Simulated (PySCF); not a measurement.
# C7H6P2Se at 2 levels of theory: results, times and hardware

C7H6P2Se (SMILES C#CCP(=[Se])(C#C)C#CP) has 16 atoms, and is taken here as neutral and with spin multiplicity 1. An NMR calculation at the PBE0/pcSseg-1 level (238 basis functions) finished in 95 s in PySCF, on 1 thread of an Arm Neoverse N1. Every run below took under five minutes.

Neighbour distances include: P–Se 2.08 Å, C–P 1.76 to 1.85 Å, C–C 1.21 to 1.45 Å, P–H 1.43 Å. NMR calculations, run with PySCF 2.14.0 (with in-house routines). Settings: pcSseg-1 (238 functions); density fitting. Hardware for each run: 1 thread of an Arm Neoverse N1.
- KT2: 1.8 min; mean C shielding 106.2 ppm, mean H shielding 27.86 ppm, HOMO–LUMO gap 3.18 eV
- PBE0 (continuum solvent, water): 95 s; mean C shielding 99.5 ppm, mean H shielding 27.63 ppm, HOMO–LUMO gap 5.38 eV

No ratio is drawn from the two times, since the runs differ in settings.

Times are wall-clock times, each measured once on a host shared with other jobs, which makes it rough. The results hold for the settings shown, and need not be converged.
